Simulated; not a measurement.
Timings for KGeHS2: HF and r²SCAN

KGeHS2 (SMILES [S]1[S][GeH+][K-]1) has 5 atoms, and is taken here as neutral and with spin multiplicity 1. A run at the r²SCAN-D4/def2-SVP level (97 basis functions) needed 2.2 s, on 2 threads of an Arm Neoverse V1. Every run below took under ten seconds.

Neighbour distances include: K–Ge 3.33 Å, Ge–S 2.16 Å, K–S 2.90 Å, S–S 2.03 Å. Single points, run with an electronic-structure code. Each one ran with 2 threads of an Arm Neoverse V1.

Method     Basis                    Energy (hartree)  Wall time  Notes
r²SCAN-D4  def2-SVP (97 functions)  −3473.29325       2.2 s      no search from other starts
HF         STO-3G (50 functions)    −3431.77761       0.28 s

No ratio is drawn from the two times, since the runs differ in settings.

The r²SCAN-D4/def2-SVP run was launched with:
    dft run input.yaml --threads 2 --pin off --max-ram 4350MiB --events-out events.jsonl --progress --plain --runs-dir runs

Times are wall-clock times, each measured once on a host shared with other jobs, which makes it rough. The times of the program are those of a development build of December 2026. Unless noted, its times include a search for a lower state from other starts. Results belong to these settings; their convergence is not shown here.
